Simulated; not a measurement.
# C3H4O2S at 3 levels of theory: results, times and hardware

C3H4O2S (SMILES O=CC1OC1S) has 10 atoms, and is taken here as neutral and with spin multiplicity 1. A run at the CCSD(T)/def2-SVP level (108 basis functions) needed 37 s, on 2 threads of an AMD EPYC (Zen 3). Every run below took under a minute.

Neighbour distances include: C–S 1.79 Å, C–O 1.22 to 1.44 Å, C–C 1.49 to 1.51 Å, S–H 1.37 Å. Single points, run with an electronic-structure code. Hardware for each run: 2 threads of an AMD EPYC (Zen 3).
- MP2 (def2-TZVPP, 253 functions; 10 frozen orbitals): 28 s; energy −664.35525 hartree, correlation energy −1.12598 hartree
- CCSD(T) (def2-SVP, 108 functions; 10 frozen orbitals): 37 s; energy −663.74496 hartree, correlation energy −0.96909 hartree

No ratio is drawn from the two times, since the runs differ in settings.

Another geometry was used too. Neighbour distances include: C–S 1.80 Å, C–O 1.20 to 1.40 Å, C–C 1.48 to 1.49 Å, S–H 1.33 Å. Single point, run with an electronic-structure code. Settings: def2-SVP (108 functions); no search from other starts. r²SCAN-D4 took 4.8 s on 2 threads of an AMD EPYC (Zen 3). Result: energy −664.80452 hartree, HOMO–LUMO gap 4.09 eV.

The CCSD(T)/def2-SVP run was launched with `dft run input.yaml --threads 2 --pin off --max-ram 5220MiB --events-out events.jsonl --progress --plain --runs-dir runs`.

Each time is the wall time of a single run on a shared host, where other jobs can slow it. The program was a development build of December 2026, and later builds may differ in speed. Unless noted, its times include a search for a lower state from other starts. Results belong to these settings; their convergence is not shown here.
